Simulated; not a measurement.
# How long does B3LYP take for C15H21CoS6?

C15H21CoS6 has 43 atoms, and is taken here with a charge of −1 and with spin multiplicity 2. A run at the B3LYP-D4/def2-TZVP level (858 basis functions) finished in 12 s, on one NVIDIA H100 GPU and 2 threads of an AMD EPYC 7R13 (Zen 3), building on an earlier run. Every run below took under a minute.

Neighbour distances: Co–S 2.24 to 2.25 Å, C–S 1.70 Å, C–C 1.41 to 1.51 Å, C–H 1.10 to 1.11 Å. Single points, computed with an electronic-structure code. Settings: def2-TZVP (858 functions); unrestricted; no search from other starts; density fitting. Each run used one NVIDIA H100 GPU and 2 threads of an AMD EPYC 7R13 (Zen 3).

| Method | Energy (hartree) | Wall time | Notes |
| --- | --- | --- | --- |
| PBE-D4 | −4354.72834 | 9.0 s | started from an earlier run |
| B97M-V | −4355.77229 | 18 s | started from an earlier run |
| r²SCAN-D4 | −4356.16935 | 12 s | started from an earlier run |
| B3LYP-D4 | −4356.87016 | 12 s | started from an earlier run |
| BHLYP-D4 | −4356.16322 | 20 s | started from an earlier run |
| PBE0-D4 | −4354.89715 | 14 s |  |

No ratio to PBE-D4 is drawn for the higher levels, because of different settings or a start from an earlier run. The highest filled level lies above zero in at least one run, where the extra charge is then held only by the finite basis.

The B3LYP-D4 run was launched with `dft run in.yaml --threads 2 --pin off --events-out ev --progress --plain --max-ram 20480MiB --backend cuda --devices 0, --max-vram 18GiB`.

Each time is the wall time of a single run on a host shared with other jobs, which makes it rough. Other jobs may have used the GPU too. The times of the program are those of a development build of December 2026. Results belong to these settings; their convergence is not shown here.
